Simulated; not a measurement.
# What HF and r²SCAN cost for AlSi2H4F2

AlSi2H4F2 has 9 atoms, and is taken here with a charge of +1 and with spin multiplicity 1. A run at the r²SCAN-D4/def2-SVP level (102 basis functions) took 2.4 s, on 2 threads of an Intel Xeon Platinum 8259CL (Cascade Lake).

Neighbour distances include: Si–Si 2.58 Å, Al–Si 2.50 to 2.87 Å, Si–F 1.68 Å, Al–F 1.65 to 2.09 Å. Single points, run with an electronic-structure code. Each run used 2 threads of an Intel Xeon Platinum 8259CL (Cascade Lake).

| Method | Basis | Energy (hartree) | HOMO–LUMO gap (eV) | Wall time | Notes |
| --- | --- | --- | --- | --- | --- |
| r²SCAN-D4 | def2-SVP (102 functions) | −1022.70628 | 2.62 | 2.4 s | no search from other starts |
| HF | STO-3G (41 functions) | −1008.49720 | – | 0.34 s |  |

No cost ratio is given, since the runs differ in settings.

The r²SCAN-D4/def2-SVP run was launched with `dft run input.yaml --threads 2 --pin off --max-ram 4350MiB --events-out events.jsonl --progress --plain --runs-dir runs`.

Each time is the wall time of a single run on a shared host, where other jobs can slow it. The times of the program are those of a development build of December 2026. Unless noted, its times include a search for a lower state from other starts. Results belong to these settings; their convergence is not shown here.
